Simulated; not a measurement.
# How long does r²SCAN take for Pb3SO6?

The system is a periodic cell of composition Pb3SO6. A run at the r²SCAN level (20 atoms, 4×3×3 k mesh) took 2.4 min, on 1 thread of an Arm Neoverse V2. Every run below took under five minutes.

Cell: 20 atoms, space group P-1, edges of 5.806, 7.230 and 8.107 Å, angles of 102.7°, 91° and 92°, 16.59 Å³ per atom. Single points with forces, stress, populations and field gradients, computed with an electronic-structure code. Settings: a 4×3×3 k mesh; no spin polarisation. Hardware for each run: 1 thread of an Arm Neoverse V2.
- PBE (plane waves to 420 eV with PAW; also fields on a grid): 75 s; gap 2.94 eV, pressure 4.4 GPa, largest force 0.946 eV/Å
- r²SCAN (plane waves to 500 eV with PAW): 2.4 min; gap 3.32 eV, pressure 0.3 GPa, largest force 0.231 eV/Å

No ratio is drawn from the two times, since the runs differ in settings.

The r²SCAN run was launched with `dft run input.yaml --threads 1 --pin off --max-ram 2560MiB --backend cpu --events-out ev --progress --plain --runs-dir out`.

Each time is the wall time of a single run on a shared host, where other jobs can slow it. The program was a development build of December 2026, and later builds may differ in speed. Gaps are read on the k mesh, which can miss the band edges. Results belong to these settings; their convergence is not shown here.
